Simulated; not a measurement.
# Timings for Ga12O16: PBE, HSE06 and more

The system is a supercell of composition Ga12O16 with a charge of +4 per cell. A run at the HSE06 level (28 atoms, 1×1×1 shifted k mesh) took 15 s, on one NVIDIA H100 GPU and 2 threads of an AMD EPYC 7R13 (Zen 3), building on an earlier run. Every run below took under a minute.

Cell: 28 atoms, edges of 9.250, 5.877 and 6.416 Å, angles of 103.3°, 103.9° and 90°, 11.75 Å³ per atom. Single points with forces, run with an electronic-structure code. Settings: a 1×1×1 shifted k mesh; no spin polarisation. Each run used one NVIDIA H100 GPU and 2 threads of an AMD EPYC 7R13 (Zen 3).
- PBE (plane waves to 550 eV with PAW (an earlier set)): 4.2 s; gap 2.93 eV, largest force 0.008 eV/Å
- r²SCAN (plane waves to 500 eV with PAW (an earlier set)): 7.4 s; gap 3.43 eV, largest force 0.355 eV/Å
- HSE06 (plane waves to 420 eV with PAW (an earlier set); started from an earlier run; also populations and analysis of states): 15 s; gap 4.69 eV, largest force 0.476 eV/Å

No ratio to PBE is drawn for r²SCAN or HSE06, since the runs differ in settings. At one k point in this cell, the results of HSE06 may be off.

Each time is the wall time of a single run on a host shared with other jobs, which makes it rough. Other jobs may have used the GPU too. The times of the program are those of a development build of December 2026. Gaps lie between the cell's highest filled and lowest empty level on the k mesh. The 1×1×1 mesh is coarse, and a denser one would cost more. Results belong to these settings; their convergence is not shown here.
